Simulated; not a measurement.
# Timings for Pt3Ge2: PBE and r²SCAN

The system is a crystal of composition Pt3Ge2. A run at the r²SCAN level (5 atoms, 8×8×6 k mesh) finished in 84 s, on 1 thread of an Intel Xeon at 2.5 GHz (Skylake/Cascade Lake). Every run below took under five minutes.

Cell: 5 atoms, space group P-4m2, edges of 3.627, 3.627 and 6.468 Å, angles of 90°, 17.01 Å³ per atom. Single points with forces and stress, run with an electronic-structure code. Settings: an 8×8×6 k mesh; no spin polarisation. Each run used 1 thread of an Intel Xeon at 2.5 GHz (Skylake/Cascade Lake).

| Method | Basis | Gap (eV) | Pressure (GPa) | Largest force (eV/Å) | Wall time | Notes |
| --- | --- | --- | --- | --- | --- | --- |
| PBE | PAW, 420 eV | none | 0.0 | 0.007 | 4.2 min | also bands on a path, DOS, Bader charges, populations and fields on a grid |
| r²SCAN | PAW, 500 eV | none | −4.8 | 0.055 | 84 s |  |

No cost ratio is given, since the runs differ in settings.

The r²SCAN run was launched with `dft run input.yaml --threads 1 --pin off --max-ram 2560MiB --backend cpu --events-out ev --progress --plain --runs-dir out`.

Times are wall-clock times, each measured once on a shared host, where other jobs can slow it. The times of the program are those of a development build of December 2026. The results hold for the settings shown, and need not be converged.
